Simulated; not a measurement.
# Timings for YAl3Bi2O3: PBE and r²SCAN

The system is a crystal of composition YAl3Bi2O3. A run at the r²SCAN level (9 atoms, 6×6×6 k mesh) needed 17 s, on 1 thread of an AMD EPYC 9R45 (Zen 5). Every run below took under five minutes.

Cell: 9 atoms, space group R3m, edges of 6.670 Å, angles of 51.1°, 18.43 Å³ per atom. Single points with forces and stress, computed with an electronic-structure code. Settings: a 6×6×6 k mesh; no spin polarisation. Hardware for each run: 1 thread of an AMD EPYC 9R45 (Zen 5).
- PBE (plane waves to 420 eV with PAW; also bands on a path, DOS, Bader charges, populations and fields on a grid): 2.1 min; no gap, pressure 0.0 GPa, largest force 0.002 eV/Å
- r²SCAN (plane waves to 500 eV with PAW): 17 s; no gap, pressure −2.2 GPa, largest force 0.371 eV/Å

No ratio is drawn from the two times, since the runs differ in settings.

The r²SCAN run was launched with `dft run input.yaml --threads 1 --pin off --max-ram 2560MiB --backend cpu --events-out ev --progress --plain --runs-dir out`.

Times are wall-clock times, each measured once on a shared host, where other jobs can slow it. The times of the program are those of a development build of December 2026. The results hold for the settings shown, and need not be converged.
